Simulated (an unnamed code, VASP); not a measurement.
# How long does r²SCAN take for LuBiBr6?

The system is a crystal of composition LuBiBr6. A relaxation of cell and atoms at the r²SCAN+rVV10 level (8 atoms, 4×4×4 k mesh) needed 30 s in the unnamed code, on 4 threads of an Intel Xeon 6975P-C (Granite Rapids).

Starting cell: 8 atoms, space group R-3, edges of 7.409 Å, angles of 55.1°, 31.82 Å³ per atom. Relaxation of cell and atoms, computed with the unnamed code. Settings: plane waves to 500 eV with PAW; a 4×4×4 k mesh; no spin polarisation. r²SCAN+rVV10 took 30 s on 4 threads of an Intel Xeon 6975P-C (Granite Rapids). Result: relaxed volume 31.82 Å³/atom, gap 3.25 eV.

The cell is the same as at the start above. Single point with forces and stress, run with VASP 6.6.1. Settings: plane waves to 600 eV with PAW (Bi_d, Br, Lu); a 4×4×4 k mesh; no spin polarisation. PBEsol result: gap 2.81 eV, pressure 0.1 GPa, largest force 0.022 eV/Å.

The r²SCAN+rVV10 run was launched with `dft run input.yaml --threads 4 --pin off --max-ram 4608MiB --backend cpu --events-out ev --progress --plain --runs-dir out`.

Times are wall-clock times, each measured once on a host shared with other jobs, which makes it rough. The unnamed code was a development build of December 2026, and later builds may differ in speed. Gaps are read on the k mesh, which can miss the band edges. Results belong to these settings; their convergence is not shown here.
